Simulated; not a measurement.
C2H4AlO at 6 levels of theory: results, times and hardware

C2H4AlO has 8 atoms, and is taken here with a charge of −1 and with spin multiplicity 1. A run at the CCSD(T)/def2-TZVPPD level (230 basis functions) needed 1.8 min, on 2 threads of an Arm Neoverse V2. Every run below took under five minutes.

Neighbour distances: Al–C 1.84 to 2.03 Å, C–O 1.22 Å, Al–H 1.62 Å, C–H 1.09 to 1.14 Å. Single points, run with an electronic-structure code. Settings: def2-TZVPPD (230 functions). Each one ran with 2 threads of an Arm Neoverse V2.

Method     Energy (hartree)  Correlation energy (hartree)  HOMO–LUMO gap (eV)  Wall time  Notes
PBE-D4     −396.00306        –                             –                   2.5 s
r²SCAN-D4  −396.20372        –                             –                   5.5 s
B3LYP-D4   −396.35695        –                             –                   3.3 s
PBE0-D4    −396.02229        –                             3.41                3.2 s
ωB97M-V    −396.23516        –                             –                   11 s
CCSD(T)    −395.57771        −0.72030                      –                   1.8 min    8 frozen orbitals

On like hardware and at like settings, r²SCAN-D4 took about 2.2 times as long as PBE-D4, ωB97M-V about 4.4 times and CCSD(T) about 42 times.

The CCSD(T) run was launched with:
    dft run in.yaml --threads 2 --pin off --events-out ev --progress --plain --max-ram 4352MiB

Each time is the wall time of a single run on a host shared with other jobs, which makes it rough. The program was a development build of December 2026, and later builds may differ in speed. Unless noted, its times include a search for a lower state from other starts. Results belong to these settings; their convergence is not shown here.
